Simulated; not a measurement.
What r²SCAN and PBE0 cost for AlNSO

AlNSO (SMILES O=S=[N][Al]) has 4 atoms, and is taken here as neutral and with spin multiplicity 3, which need not be its ground state. A run at the PBE0/def2-TZVPD level (166 basis functions) needed 36 s, on 1 thread of an Arm Neoverse V2. Every run below took under a minute.

Neighbour distances: S–O 1.51 Å, N–S 1.54 Å, Al–N 1.85 Å. Single point, computed with an electronic-structure code. Settings: def2-TZVPD (166 functions); unrestricted. PBE0 took 36 s on 1 thread of an Arm Neoverse V2. Result: energy −770.18734 hartree.

Another geometry was used too. Neighbour distances: S–O 1.45 Å, N–S 1.53 Å, Al–N 1.77 Å. Single point, run with an electronic-structure code. Settings: def2-SVP (64 functions); unrestricted; no search from other starts. r²SCAN-D4 took 3.9 s on 1 thread of an Arm Neoverse V2. Result: energy −770.06517 hartree.

The PBE0/def2-TZVPD run was launched with:
    dft run input.yaml --threads 1 --pin off --max-ram 2610MiB --events-out events.jsonl --progress --plain --runs-dir runs

Times are wall-clock times, each measured once on a host shared with other jobs, which makes it rough. The times of the program are those of a development build of December 2026. Unless noted, its times include a search for a lower state from other starts. Results belong to these settings; their convergence is not shown here.
